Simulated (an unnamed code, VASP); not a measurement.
# HfTaN2 at 5 levels of theory: results, times and hardware

The system is a crystal of composition HfTaN2. A run at the HSE06 level (4 atoms, 6×6×6 k mesh) took 1.7 min in the unnamed code, on one NVIDIA H100 GPU and 2 threads of an AMD EPYC 7R13 (Zen 3).

Cell: 4 atoms, space group R-3m, edges of 5.451 Å, angles of 33.8°, 11.19 Å³ per atom. Single points with forces and stress, computed with the unnamed code. Settings: no spin polarisation.
- PBE (plane waves to 420 eV with PAW; 6×6×6 mesh): 4.2 s on 1 thread of an Intel Xeon at 2.7 GHz; no gap, pressure 1.4 GPa, largest force 0.185 eV/Å
- r²SCAN (plane waves to 500 eV with PAW; 10×10×10 mesh; also bands on a path and band characters): 20 s on 2 threads of an Arm Neoverse V1; no gap, pressure −3.2 GPa, largest force 0.091 eV/Å
- HSE06 (plane waves to 420 eV with PAW; 6×6×6 mesh; also bands on a path): 1.7 min on one NVIDIA H100 GPU and 2 threads of an AMD EPYC 7R13 (Zen 3); no gap, pressure −5.1 GPa, largest force 0.032 eV/Å
- PBE0 (plane waves to 420 eV with PAW; 6×6×6 mesh): 57 s on one NVIDIA H100 GPU and 2 threads of an AMD EPYC 7R13 (Zen 3); no gap, pressure −5.0 GPa, largest force 0.017 eV/Å

No ratio to PBE is drawn for r²SCAN, HSE06 or PBE0, since the runs differ in hardware and settings.

The starting cell is the same as above. Relaxations of cell and atoms, run with VASP 6.6.1. Settings: plane waves to 600 eV with PAW (Hf_pv, N, Ta_pv); no spin polarisation. Each one ran with 1 MPI rank on an Intel Xeon Platinum 8488C (Sapphire Rapids).
- PBEsol+U (10×10×10 mesh; U = 2 eV on Hf, 2 eV on Ta): relaxed volume 11.12 Å³/atom, no gap
- r²SCAN (8×8×8 mesh): relaxed volume 11.04 Å³/atom, no gap

Each step of the r²SCAN (VASP) run was launched with `mpirun -np 1 vasp_std > vasp.out`.

Each time is the wall time of a single run on a shared host, where other jobs can slow it. Other jobs may have used the GPU too. The unnamed code was a development build of December 2026, and later builds may differ in speed. Results belong to these settings; their convergence is not shown here.
